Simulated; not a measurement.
CH4S3: results and run times by method

CH4S3 (SMILES CSSS) has 8 atoms, and is taken here as neutral and with spin multiplicity 1. A run at the CCSD(T)/def2-TZVPP level (213 basis functions) finished in 91 s, on 2 threads of an Arm Neoverse V1. Every run below took under five minutes.

Neighbour distances: S–S 2.03 to 2.06 Å, C–S 1.80 Å, S–H 1.35 Å, C–H 1.09 Å. Single points, run with an electronic-structure code. Hardware for each run: 2 threads of an Arm Neoverse V1.

Method     Basis                       Energy (hartree)  Correlation energy (hartree)  HOMO–LUMO gap (eV)  Dipole (D)  Wall time  Notes
LDA        def2-TZVPP (213 functions)  −1230.66987       –                             3.79                –           1.6 s
BLYP-D4    def2-TZVPP (213 functions)  −1235.14653       –                             3.84                –           2.8 s
B97M-V     def2-TZVPP (213 functions)  −1234.85224       –                             4.46                –           12 s
r²SCAN-D4  def2-TZVPP (213 functions)  −1235.05372       –                             4.29                1.27        7.0 s      also forces
HSE06-D4   def2-TZVPP (213 functions)  −1234.67528       –                             5.22                –           4.9 s
LC-ωPBE    def2-TZVPP (213 functions)  −1234.78439       –                             10.97               –           3.5 s
PBE0-D4    def2-TZVPP (213 functions)  −1234.69996       –                             5.99                –           4.5 s
B2PLYP     def2-TZVPP (213 functions)  −1234.73419       –                             –                   –           7.5 s      16 frozen orbitals
MP2        def2-QZVPP (387 functions)  −1233.64820       −0.76583                      –                   –           23 s       16 frozen orbitals
RPA@PBE    def2-TZVPP (213 functions)  −1233.98645       −1.19769                      –                   –           6.0 s      16 frozen orbitals
CCSD(T)    def2-TZVPP (213 functions)  −1233.64362       −0.79758                      –                   –           91 s       16 frozen orbitals

With matching settings and hardware, B2PLYP/def2-TZVPP took about 4.6 times as long as LDA/def2-TZVPP, RPA@PBE/def2-TZVPP about 3.6 times and CCSD(T)/def2-TZVPP about 55 times. No ratio to LDA/def2-TZVPP is drawn for r²SCAN-D4/def2-TZVPP or MP2/def2-QZVPP, since the runs differ in settings.

The CCSD(T)/def2-TZVPP run was launched with:
    dft run in.yaml --threads 2 --pin off --events-out ev --progress --plain --max-ram 4352MiB

Times are wall-clock times, each measured once on a shared host, where other jobs can slow it. The times of the program are those of a development build of December 2026. Unless noted, its times include a search for a lower state from other starts. The results hold for the settings shown, and need not be converged.
